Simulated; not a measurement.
# What HF and r²SCAN cost for LiAlGeSiH2

LiAlGeSiH2 has 6 atoms, and is taken here as neutral and with spin multiplicity 3, which need not be its ground state. A run at the r²SCAN-D4/def2-SVP level (87 basis functions) needed 4.8 s, on 2 threads of an Arm Neoverse V1. Every run below took under ten seconds.

Neighbour distances include: Ge–Si 2.49 Å, Al–Ge 2.40 Å, Al–Si 2.46 Å, Li–Si 2.67 Å. Single points, computed with an electronic-structure code. Settings: unrestricted. Each one ran with 2 threads of an Arm Neoverse V1.
- r²SCAN-D4 (def2-SVP, 87 functions; no search from other starts): 4.8 s; energy −2617.06340 hartree
- HF (STO-3G, 43 functions): 2.6 s; energy −2584.72803 hartree

No cost ratio is given, since the runs differ in settings.

The r²SCAN-D4/def2-SVP run was launched with `dft run input.yaml --threads 2 --pin off --max-ram 4350MiB --events-out events.jsonl --progress --plain --runs-dir runs`.

Times are wall-clock times, each measured once on a shared host, where other jobs can slow it. The times of the program are those of a development build of December 2026. Unless noted, its times include a search for a lower state from other starts. Results belong to these settings; their convergence is not shown here.
